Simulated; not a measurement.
# How long does CCSD(T) take for C4H7FO?

C4H7FO (SMILES OC1(F)CCC1) has 13 atoms, and is taken here as neutral and with spin multiplicity 1. A run at the CCSD(T)/def2-SVP level (119 basis functions) finished in 19 s, on 2 threads of an Intel Xeon Platinum 8259CL (Cascade Lake).

Neighbour distances include: C–F 1.39 Å, C–O 1.38 Å, C–C 1.54 to 1.55 Å, O–H 0.98 Å. Single points, computed with an electronic-structure code. Hardware for each run: 2 threads of an Intel Xeon Platinum 8259CL (Cascade Lake).

| Method | Basis | Energy (hartree) | Correlation energy (hartree) | Wall time | Notes |
| --- | --- | --- | --- | --- | --- |
| MP2 | def2-TZVPP (284 functions) | −331.11979 | −1.16172 | 9.9 s | 6 frozen orbitals |
| CCSD(T) | def2-SVP (119 functions) | −330.57039 | −0.99990 | 19 s | 6 frozen orbitals |

No cost ratio is given, since the runs differ in settings.

Another geometry was used too. Neighbour distances include: C–F 1.37 Å, C–O 1.39 Å, C–C 1.54 Å, O–H 0.96 Å. Single point, computed with an electronic-structure code. Settings: def2-SVP (119 functions); no search from other starts. r²SCAN-D4 took 2.1 s on 2 threads of an Intel Xeon Platinum 8259CL (Cascade Lake). Result: energy −331.25120 hartree, HOMO–LUMO gap 7.61 eV.

The CCSD(T)/def2-SVP run was launched with `dft run input.yaml --threads 2 --pin off --max-ram 5220MiB --events-out events.jsonl --progress --plain --runs-dir runs`.

Times are wall-clock times, each measured once on a host shared with other jobs, which makes it rough. The times of the program are those of a development build of December 2026. Unless noted, its times include a search for a lower state from other starts. Results belong to these settings; their convergence is not shown here.
